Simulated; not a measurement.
# CH2Si2Sn at 2 levels of theory: results, times and hardware

CH2Si2Sn (SMILES C=[Si]=[Sn]=[Si]) has 6 atoms, and is taken here as neutral and with spin multiplicity 1. A run at the r²SCAN-D4/def2-SVP level (86 basis functions) took 3.3 s, on 1 thread of an Arm Neoverse V2. Every run below took under ten seconds.

Neighbour distances: Sn–Si 2.44 to 2.50 Å, Si–C 1.75 Å, C–H 1.08 Å. Single points, run with an electronic-structure code. Each run used 1 thread of an Arm Neoverse V2.
- r²SCAN-D4 (def2-SVP, 86 functions; no search from other starts; core potential): 3.3 s; energy −832.25833 hartree
- HF (STO-3G, 52 functions): 1.6 s; energy −6572.79333 hartree

No ratio is drawn from the two times, since the runs differ in settings.

The r²SCAN-D4/def2-SVP run was launched with `dft run input.yaml --threads 1 --pin off --max-ram 2610MiB --events-out events.jsonl --progress --plain --runs-dir runs`.

Each time is the wall time of a single run on a host shared with other jobs, which makes it rough. The times of the program are those of a development build of December 2026. Unless noted, its times include a search for a lower state from other starts. The results hold for the settings shown, and need not be converged.
